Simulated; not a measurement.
# GaNO2F2 at 2 levels of theory: results, times and hardware

GaNO2F2 has 6 atoms, and is taken here as neutral and with spin multiplicity 1. A run at the r²SCAN-D4/def2-SVP level (102 basis functions) finished in 2.4 s, on 1 thread of an Intel Xeon 6975P-C (Granite Rapids). Every run below took under ten seconds.

Neighbour distances: Ga–F 1.73 to 1.76 Å, Ga–O 1.71 Å, N–O 1.10 Å. No bond of normal length joins GaOF2 and NO, which come within 1.80 Å. Single points, run with an electronic-structure code. Each run used 1 thread of an Intel Xeon 6975P-C (Granite Rapids).

| Method | Basis | Energy (hartree) | HOMO–LUMO gap (eV) | Wall time | Notes |
| --- | --- | --- | --- | --- | --- |
| r²SCAN-D4 | def2-SVP (102 functions) | −2328.92890 | 2.03 | 2.4 s | no search from other starts |
| HF | STO-3G (43 functions) | −2298.17176 | – | 0.44 s |  |

No ratio is drawn from the two times, since the runs differ in settings.

The r²SCAN-D4/def2-SVP run was launched with `dft run input.yaml --threads 1 --pin off --max-ram 2610MiB --events-out events.jsonl --progress --plain --runs-dir runs`.

Each time is the wall time of a single run on a host shared with other jobs, which makes it rough. The program was a development build of December 2026, and later builds may differ in speed. Unless noted, its times include a search for a lower state from other starts. Results belong to these settings; their convergence is not shown here.
